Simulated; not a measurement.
# C3H9B: results and run times by method

C3H9B has 13 atoms, and is taken here with a charge of −1 and with spin multiplicity 2. A run at the PBE0-D4/def2-TZVPD level (229 basis functions) finished in 5.5 s, on 4 threads of an Arm Neoverse V2, building on an earlier run. Every run below took under ten seconds.

Neighbour distances: C–C 1.53 to 1.56 Å, B–C 1.56 Å, C–H 1.11 Å, B–H 1.22 Å. Single points, run with an electronic-structure code. Settings: def2-TZVPD (229 functions); unrestricted; no search from other starts; started from an earlier run. Each one ran with 4 threads of an Arm Neoverse V2.
- PBE-D4: 7.5 s; energy −144.38047 hartree
- r²SCAN-D4: 7.0 s; energy −144.49879 hartree
- PBE0-D4: 5.5 s; energy −144.40988 hartree

No ratio to PBE-D4 is drawn for r²SCAN-D4 or PBE0-D4, because of a start from an earlier run. The highest filled level lies above zero in at least one run, where the extra charge is then held only by the finite basis.

The PBE0-D4 run was launched with `dft run in.yaml --threads 4 --pin off --events-out ev --progress --plain --max-ram 3916MiB`.

Each time is the wall time of a single run on a shared host, where other jobs can slow it. The times of the program are those of a development build of December 2026. The results hold for the settings shown, and need not be converged.
